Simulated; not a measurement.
# How long does r²SCAN take for MgNiGe?

The system is a crystal of composition MgNiGe. A relaxation of cell and atoms at the r²SCAN level (12 atoms, 6×10×6 k mesh) finished in 3.1 min, on 4 threads of an Intel Xeon Platinum 8559C (Emerald Rapids). Every run below took under five minutes.

Starting cell: 12 atoms, space group Pnma, edges of 6.502, 4.101 and 6.941 Å, angles of 90°, 15.43 Å³ per atom. Relaxations of cell and atoms, computed with an electronic-structure code. Settings: a 6×10×6 k mesh; no spin polarisation. Each one ran with 4 threads of an Intel Xeon Platinum 8559C (Emerald Rapids).
- PBE-D3(BJ) (plane waves to 420 eV with PAW): 97 s; relaxed volume 14.79 Å³/atom, no gap
- PBEsol (plane waves to 420 eV with PAW): 94 s; relaxed volume 14.84 Å³/atom, no gap
- r²SCAN (plane waves to 500 eV with PAW): 3.1 min; relaxed volume 14.95 Å³/atom, no gap

No ratio to PBE-D3(BJ) is drawn for r²SCAN, since the runs differ in settings.

The r²SCAN run was launched with `dft run input.yaml --threads 4 --pin off --max-ram 10240MiB --backend cpu --events-out ev --progress --plain --runs-dir out`.

Each time is the wall time of a single run on a shared host, where other jobs can slow it. The times of the program are those of a development build of December 2026. Results belong to these settings; their convergence is not shown here.
